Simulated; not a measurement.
# C4H7BSSi: results and run times by method

C4H7BSSi (SMILES [SiH3]C1=CC=CB1S) has 14 atoms, and is taken here as neutral and with spin multiplicity 1. A run at the CCSD(T)/def2-SVP level (141 basis functions) finished in 78 s, on 2 threads of an AMD EPYC (Zen 3). Every run below took under five minutes.

Neighbour distances include: B–S 1.78 Å, Si–C 1.86 Å, C–C 1.35 to 1.50 Å, B–C 1.58 to 1.59 Å. Single points, computed with an electronic-structure code. Hardware for each run: 2 threads of an AMD EPYC (Zen 3).

| Method | Basis | Energy (hartree) | Correlation energy (hartree) | HOMO–LUMO gap (eV) | Dipole (D) | Wall time | Notes |
| --- | --- | --- | --- | --- | --- | --- | --- |
| PBE0 | def2-SVPD (207 functions) | −868.34042 | – | 3.93 | 2.00 | 20 s | also forces |
| MP2 | def2-TZVPP (337 functions) | −867.79364 | −1.01943 | – | – | 47 s | 15 frozen orbitals |
| CCSD(T) | def2-SVP (141 functions) | −867.27640 | −0.93425 | – | – | 78 s | 15 frozen orbitals |

No ratio to PBE0/def2-SVPD is drawn for MP2/def2-TZVPP or CCSD(T)/def2-SVP, since the runs differ in settings.

Another geometry was used too. Neighbour distances include: B–S 1.76 Å, Si–C 1.87 Å, C–C 1.34 to 1.47 Å, B–C 1.57 to 1.58 Å. Single point, computed with an electronic-structure code. Settings: def2-SVP (141 functions); no search from other starts. r²SCAN-D4 took 6.6 s on 2 threads of an AMD EPYC (Zen 3). Result: energy −868.64662 hartree, HOMO–LUMO gap 2.32 eV.

The CCSD(T)/def2-SVP run was launched with `dft run input.yaml --threads 2 --pin off --max-ram 5220MiB --events-out events.jsonl --progress --plain --runs-dir runs`.

Times are wall-clock times, each measured once on a host shared with other jobs, which makes it rough. The times of the program are those of a development build of December 2026. Unless noted, its times include a search for a lower state from other starts. The results hold for the settings shown, and need not be converged.
